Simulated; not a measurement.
The cost of calculations on UBC

The system is a periodic cell of composition UBC. A relaxation at fixed volume at the r²SCAN-D4+U level (6 atoms, 6×6×8 k mesh) needed 3.9 min, on 8 threads of an Arm Neoverse V1, building on an earlier run.

Starting cell: 6 atoms, edges of 6.471, 6.471 and 3.428 Å, angles of 90.1°, 90.1° and 146.5°, 13.21 Å³ per atom. Relaxations at fixed volume, computed with an electronic-structure code. Further output: populations. Settings: a 6×6×8 k mesh; spin-polarised; started from an earlier run. Hardware for each run: 8 threads of an Arm Neoverse V1.

Method       Basis        Gap (eV)  Net moment (μB)  Wall time  Notes
LDA+U        PAW, 420 eV  none      3.44             2.0 min    U = 4 eV on U
r²SCAN-D4+U  PAW, 500 eV  none      3.50             3.9 min    U = 2 eV on U

No cost ratio is given, since the runs differ in settings.

The r²SCAN-D4+U run was launched with:
    dft run input.yaml --threads 8 --pin off --max-ram 12288MiB --backend cpu --events-out ev --progress --plain --runs-dir out

Times are wall-clock times, each measured once on a shared host, where other jobs can slow it. The times of the program are those of a development build of December 2026. Some runs may not have reached the lowest state. The results hold for the settings shown, and need not be converged.
